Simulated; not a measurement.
The cost of calculations on NiTe2

The system is a crystal of composition NiTe2. A relaxation of cell and atoms at the r²SCAN level (12 atoms, 6×6×6 k mesh) finished in 7.8 min, on 1 thread of an Arm Neoverse V1. Every run below took under ten minutes.

Starting cell: 12 atoms, space group Pa-3, edges of 6.384 Å, angles of 90°, 21.69 Å³ per atom. Relaxations of cell and atoms, computed with an electronic-structure code. Settings: a 6×6×6 k mesh; no spin polarisation. Hardware for each run: 1 thread of an Arm Neoverse V1.

Method  Basis        Relaxed volume (Å³/atom)  Gap (eV)  Wall time  Notes
PBE     PAW, 420 eV  21.96                     0.05      5.2 min
r²SCAN  PAW, 500 eV  21.74                     0.07      7.8 min    also fields on a grid

No cost ratio is given, since the runs differ in settings.

The r²SCAN run was launched with:
    dft run input.yaml --threads 1 --pin off --max-ram 3072MiB --backend cpu --events-out ev --progress --plain --runs-dir out

Each time is the wall time of a single run on a shared host, where other jobs can slow it. The times of the program are those of a development build of December 2026. Gaps are read on the k mesh, which can miss the band edges. Results belong to these settings; their convergence is not shown here.
